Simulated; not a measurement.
# The cost of calculations on C8H16I2NiO2

C8H16I2NiO2 has 29 atoms, and is taken here as neutral and with spin multiplicity 1. A run at the RPA@PBE/def2-TZVP level (551 basis functions) took 33 s, on one NVIDIA H100 GPU and 2 threads of an AMD EPYC 7R13 (Zen 3), building on an earlier run. Every run below took under a minute.

Neighbour distances include: Ni–I 2.48 Å, Ni–O 1.95 Å, C–O 1.45 Å, C–C 1.52 to 1.53 Å. Single points, run with an electronic-structure code. Settings: no search from other starts. Hardware for each run: one NVIDIA H100 GPU and 2 threads of an AMD EPYC 7R13 (Zen 3).

| Method | Basis | Energy (hartree) | Correlation energy (hartree) | HOMO–LUMO gap (eV) | Wall time | Notes |
| --- | --- | --- | --- | --- | --- | --- |
| BLYP-D4 | def2-TZVP (551 functions) | −2568.80166 | – | 0.99 | 21 s | density fitting; core potential; started from an earlier run |
| PBE-D4 | def2-TZVP (551 functions) | −2568.14449 | – | 0.92 | 17 s | density fitting; core potential; started from an earlier run |
| r²SCAN-D4 | def2-TZVP (551 functions) | −2568.92615 | – | 1.27 | 20 s | density fitting; core potential; started from an earlier run |
| HF | STO-3G (138 functions) | −15647.73245 | – | 8.08 | 18 s |  |
| LC-ωPBE | def2-TZVP (551 functions) | −2568.53689 | – | 7.79 | 26 s | density fitting; core potential; started from an earlier run |
| PBE0-D4 | def2-TZVP (551 functions) | −2568.22037 | – | 3.45 | 18 s | density fitting; core potential; started from an earlier run |
| ωB97X-V | def2-TZVP (551 functions) | −2568.64280 | – | 7.58 | 37 s | density fitting; core potential; started from an earlier run |
| MP2 | def2-TZVP (551 functions) | −2565.77880 | −3.41659 | – | 30 s | 23 frozen orbitals; core potential; started from an earlier run |
| RPA@PBE | def2-TZVP (551 functions) | −2567.17255 | −5.07423 | – | 33 s | 23 frozen orbitals; core potential; started from an earlier run |

No ratio to PBE-D4/def2-TZVP is drawn for the higher levels, because of different settings or a start from an earlier run. A busy host probably lengthened these runs.

The RPA@PBE/def2-TZVP run was launched with `dft run in.yaml --threads 2 --pin off --events-out ev --progress --plain --max-ram 32768MiB --backend cuda --devices 0, --max-vram 18GiB`.

Times are wall-clock times, each measured once on a host shared with other jobs, which makes it rough. Other jobs may have used the GPU too. The times of the program are those of a development build of December 2026. The results hold for the settings shown, and need not be converged.
